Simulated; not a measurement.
# SiNHOF at 2 levels of theory: results, times and hardware

SiNHOF (SMILES F[Si]1=[NH+]O1) has 5 atoms, and is taken here with a charge of +1 and with spin multiplicity 1. A run at the r²SCAN-D4/def2-SVP level (65 basis functions) took 3.7 s, on 1 thread of an AMD EPYC (Zen 3).

Neighbour distances include: Si–F 1.54 Å, Si–O 1.58 Å, Si–N 1.67 Å, N–O 1.61 Å. Single points, computed with an electronic-structure code. Each run used 1 thread of an AMD EPYC (Zen 3).
- r²SCAN-D4 (def2-SVP, 65 functions; no search from other starts): 3.7 s; energy −519.11313 hartree
- HF (STO-3G, 25 functions): 1.0 s; energy −511.45609 hartree

No cost ratio is given, since the runs differ in settings. A busy host probably lengthened the run of r²SCAN-D4/def2-SVP.

The r²SCAN-D4/def2-SVP run was launched with `dft run input.yaml --threads 1 --pin off --max-ram 2610MiB --events-out events.jsonl --progress --plain --runs-dir runs`.

Times are wall-clock times, each measured once on a host shared with other jobs, which makes it rough. The times of the program are those of a development build of December 2026. Unless noted, its times include a search for a lower state from other starts. Results belong to these settings; their convergence is not shown here.
